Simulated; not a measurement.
# The cost of calculations on C2H4BClO2

C2H4BClO2 (SMILES C=COB(O)Cl) has 10 atoms, and is taken here as neutral and with spin multiplicity 1. A run at the CCSD(T)/def2-TZVPP level (253 basis functions) took 2.5 min, on 4 threads of an Arm Neoverse V2. Every run below took under five minutes.

Neighbour distances include: B–Cl 1.77 Å, C–O 1.37 Å, B–O 1.35 Å, C–C 1.32 Å. Single points, computed with an electronic-structure code. Hardware for each run: 4 threads of an Arm Neoverse V2.

| Method | Basis | Energy (hartree) | Correlation energy (hartree) | HOMO–LUMO gap (eV) | Dipole (D) | Wall time | Notes |
| --- | --- | --- | --- | --- | --- | --- | --- |
| PBE-D4 | def2-TZVPP (253 functions) | −713.87586 | – | 5.17 | 1.64 | 2.0 s | also forces |
| r²SCAN-D4 | def2-TZVPP (253 functions) | −714.19550 | – | 5.66 | 1.68 | 3.8 s | also forces |
| B3LYP-D4 | def2-TZVPP (253 functions) | −714.39448 | – | 6.90 | 1.67 | 3.5 s | also forces |
| PBE0-D4 | def2-TZVPP (253 functions) | −713.92404 | – | 7.37 | – | 2.8 s |  |
| ωB97X-V | def2-TZVPP (253 functions) | −714.21009 | – | 11.96 | – | 6.0 s |  |
| B2PLYP | def2-TZVPP (253 functions) | −714.04148 | – | – | – | 4.2 s | 10 frozen orbitals |
| MP2 | def2-QZVPP (475 functions) | −713.40465 | −1.15534 | – | – | 18 s | 10 frozen orbitals |
| CCSD(T) | def2-TZVPP (253 functions) | −713.37784 | −1.15294 | – | – | 2.5 min | 10 frozen orbitals |

At the same numerical settings on the same kind of machine, r²SCAN-D4/def2-TZVPP took about 1.9 times as long as PBE-D4/def2-TZVPP, and B3LYP-D4/def2-TZVPP about 1.8 times. No ratio to PBE-D4/def2-TZVPP is drawn for the other higher levels, since the runs differ in settings.

The CCSD(T)/def2-TZVPP run was launched with `dft run in.yaml --threads 4 --pin off --events-out ev --progress --plain --max-ram 10444MiB`.

Each time is the wall time of a single run on a host shared with other jobs, which makes it rough. The program was a development build of December 2026, and later builds may differ in speed. Unless noted, its times include a search for a lower state from other starts. Results belong to these settings; their convergence is not shown here.
